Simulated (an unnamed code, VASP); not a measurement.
# What HSE06 cost for Cs8Sn9I23

The system is a supercell of composition Cs8Sn9I23. A run at the HSE06 level (40 atoms, 1×1×1 shifted k mesh) took 51 s in the unnamed code, on one NVIDIA GB200 GPU and 8 threads of an Arm Neoverse V2.

Cell: 40 atoms, edges of 12.314 Å, angles of 90°, 46.69 Å³ per atom. Single points with forces, populations and analysis of states, computed with the unnamed code. Settings: a 1×1×1 shifted k mesh; spin-polarised; symmetry off. Each one ran with one NVIDIA GB200 GPU and 8 threads of an Arm Neoverse V2.
- r²SCAN (plane waves to 500 eV with PAW): 7.8 s; gap 1.16 eV, largest force 0.105 eV/Å, net moment 1.00 μB
- HSE06 (plane waves to 420 eV with PAW): 51 s; largest force 0.089 eV/Å

No ratio is drawn from the two times, since the runs differ in settings. At one k point in this cell, the results of HSE06 may be off.

The cell is the same as above. Single point with forces, stress and populations, run with VASP 6.6.1. Settings: plane waves to 520 eV with PAW (Cs_sv, I, Sn_d); a 1×1×1 shifted k mesh; spin-polarised; symmetry off. PBEsol result: gap 0.68 eV, pressure −0.4 GPa, largest force 0.116 eV/Å, net moment 1.00 μB.

The HSE06 run was launched with `dft run in.yaml --threads 8 --pin off --max-ram 118750MiB --runs-dir r --events-out ev --progress --plain --backend cuda --devices 0, --max-vram 170GiB`.

Times are wall-clock times, each measured once on a shared host, where other jobs can slow it. Other jobs may have used the GPU too. The unnamed code was a development build of December 2026, and later builds may differ in speed. With spin, its times can include a search for a lower state. Gaps lie between the cell's highest filled and lowest empty level on the k mesh. Results belong to these settings; their convergence is not shown here.
